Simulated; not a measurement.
Cd4TeS3 at 2 levels of theory: results, times and hardware

The system is a crystal of composition Cd4TeS3. A run at the r²SCAN level (8 atoms, 4×4×4 k mesh) finished in 10 s, on 2 threads of an Arm Neoverse V2.

Cell: 8 atoms, space group P-43m, edges of 6.047 Å, angles of 90°, 27.65 Å³ per atom. Single points with forces and stress, computed with an electronic-structure code. Settings: a 4×4×4 k mesh; no spin polarisation. Each run used 2 threads of an Arm Neoverse V2.

Method  Basis        Gap (eV)  Pressure (GPa)  Largest force (eV/Å)  Wall time  Notes
PBE     PAW, 420 eV  0.71      1.3             0.009                 7.3 s      also bands on a path
r²SCAN  PAW, 500 eV  1.13      0.0             0.000                 10 s

No ratio is drawn from the two times, since the runs differ in settings.

The r²SCAN run was launched with:
    dft run input.yaml --threads 2 --pin off --max-ram 3686MiB --backend cpu --events-out ev --progress --plain --runs-dir out

Each time is the wall time of a single run on a shared host, where other jobs can slow it. The program was a development build of December 2026, and later builds may differ in speed. Gaps are read on the k mesh, which can miss the band edges. The results hold for the settings shown, and need not be converged.
